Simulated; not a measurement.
# Timings for GaSb: PBEsol, HSE06 and more

The system is a periodic cell of composition GaSb. A run at the HSE06+SOC level (64 atoms, 1×1×1 k mesh) finished in 13 min, on one NVIDIA GB300 GPU and 8 threads of an Arm Neoverse V2.

Cell: 64 atoms, space group F-43m, edges of 12.227 Å, angles of 90°, 28.56 Å³ per atom. Single points with forces, populations and analysis of states, computed with an electronic-structure code. Settings: a 1×1×1 shifted k mesh; no spin polarisation; symmetry off. Each run used one NVIDIA GB300 GPU and 8 threads of an Arm Neoverse V2.

| Method | Basis | Gap (eV) | Largest force (eV/Å) | Wall time | Notes |
| --- | --- | --- | --- | --- | --- |
| PBEsol | PAW, 420 eV | 0.70 | 0.003 | 18 s | also stress |
| r²SCAN | PAW, 500 eV | 1.08 | 0.011 | 21 s |  |

No ratio is drawn from the two times, since the runs differ in settings.

Another cell: 64 atoms, space group F-43m, edges of 12.220 Å, angles of 90°, 28.51 Å³ per atom. Single point with forces, populations and analysis of states, run with an electronic-structure code. Settings: plane waves to 420 eV with PAW; a 1×1×1 k mesh; noncollinear spin. HSE06+SOC took 13 min on one NVIDIA GB300 GPU and 8 threads of an Arm Neoverse V2. Result: gap 0.68 eV.

Each time is the wall time of a single run on a host shared with other jobs, which makes it rough. Other jobs may have used the GPU too. The times of the program are those of a development build of December 2026. With spin, its times can include a search for a lower state. Gaps are read on the k mesh, which can miss the band edges. The results hold for the settings shown, and need not be converged.
